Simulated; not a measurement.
# The cost of calculations on C4H5BrF2O

C4H5BrF2O (SMILES FC(F)OCC=CBr) has 13 atoms, and is taken here as neutral and with spin multiplicity 1. A run at the r²SCAN-D4/def2-SVP level (155 basis functions) needed 2.1 s, on 4 threads of an Arm Neoverse V1. Every run below took under ten seconds.

Neighbour distances include: C–Br 1.89 Å, C–F 1.34 to 1.36 Å, C–O 1.35 to 1.42 Å, C–C 1.32 to 1.49 Å. Single points, computed with an electronic-structure code. Hardware for each run: 4 threads of an Arm Neoverse V1.

| Method | Basis | Energy (hartree) | Wall time | Notes |
| --- | --- | --- | --- | --- |
| r²SCAN-D4 | def2-SVP (155 functions) | −3003.61346 | 2.1 s | no search from other starts |
| HF | STO-3G (58 functions) | −2967.08062 | 0.26 s |  |

No cost ratio is given, since the runs differ in settings.

The r²SCAN-D4/def2-SVP run was launched with `dft run input.yaml --threads 4 --pin off --max-ram 7830MiB --events-out events.jsonl --progress --plain --runs-dir runs`.

Times are wall-clock times, each measured once on a host shared with other jobs, which makes it rough. The times of the program are those of a development build of December 2026. Unless noted, its times include a search for a lower state from other starts. Results belong to these settings; their convergence is not shown here.
